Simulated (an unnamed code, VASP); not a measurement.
WMo9: results and run times by method

The system is a slab of composition WMo9. A relaxation of the atoms at the r²SCAN level (10 atoms, 12×8×1 k mesh) finished in 3.7 min in the unnamed code, on 4 threads of an Intel Xeon 6975P-C (Granite Rapids).

Starting cell: 10 atoms, edges of 3.151, 4.456 and 20.912 Å, angles of 90°. Relaxation of the atoms, computed with the unnamed code. Further output: fields on a grid. Settings: plane waves to 500 eV with PAW (an earlier set); a 12×8×1 k mesh; no spin polarisation. r²SCAN took 3.7 min on 4 threads of an Intel Xeon 6975P-C (Granite Rapids). Result: no gap.

Another structure of this composition: 10 atoms, edges of 3.160, 4.470 and 20.939 Å, angles of 90°. Single point with forces, stress and fields on a grid, computed with VASP 6.6.1. Settings: plane waves to 400 eV with PAW (Mo_sv, W_sv); a 12×8×1 k mesh; no spin polarisation; PBE. Result: no gap, largest force 0.037 eV/Å.

The r²SCAN run was launched with:
    dft run input.yaml --threads 4 --pin off --max-ram 10240MiB --backend cpu --events-out ev --progress --plain --runs-dir out

Times are wall-clock times, each measured once on a shared host, where other jobs can slow it. The times of the unnamed code are those of a development build of December 2026. The results hold for the settings shown, and need not be converged.
